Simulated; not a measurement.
# What r²SCAN and CCSD(T) cost for C3H7BrOSi

C3H7BrOSi (SMILES C[Si](C)(Br)C=O) has 13 atoms, and is taken here as neutral and with spin multiplicity 1. A run at the CCSD(T)/def2-SVP level (141 basis functions) finished in 42 s, on 2 threads of an Intel Xeon Platinum 8375C (Ice Lake). Every run below took under a minute.

Neighbour distances: Si–Br 2.24 Å, Si–C 1.87 to 1.93 Å, C–O 1.21 Å, C–H 1.10 to 1.13 Å. Single points, computed with an electronic-structure code. Each run used 2 threads of an Intel Xeon Platinum 8375C (Ice Lake).

| Method | Basis | Energy (hartree) | Correlation energy (hartree) | Wall time | Notes |
| --- | --- | --- | --- | --- | --- |
| MP2 | def2-TZVPP (312 functions) | −3055.17399 | −1.13263 | 17 s | 18 frozen orbitals |
| CCSD(T) | def2-SVP (141 functions) | −3054.39802 | −1.00154 | 42 s | 18 frozen orbitals |

No cost ratio is given, since the runs differ in settings.

Another geometry was used too. Neighbour distances: Si–Br 2.25 Å, Si–C 1.90 to 1.93 Å, C–O 1.20 Å, C–H 1.09 to 1.11 Å. Single point, run with an electronic-structure code. Settings: def2-SVP (141 functions); no search from other starts. r²SCAN-D4 took 3.3 s on 2 threads of an Intel Xeon Platinum 8375C (Ice Lake). Result: energy −3056.76682 hartree, HOMO–LUMO gap 3.24 eV.

The CCSD(T)/def2-SVP run was launched with `dft run input.yaml --threads 2 --pin off --max-ram 5220MiB --events-out events.jsonl --progress --plain --runs-dir runs`.

Each time is the wall time of a single run on a host shared with other jobs, which makes it rough. The times of the program are those of a development build of December 2026. Unless noted, its times include a search for a lower state from other starts. The results hold for the settings shown, and need not be converged.
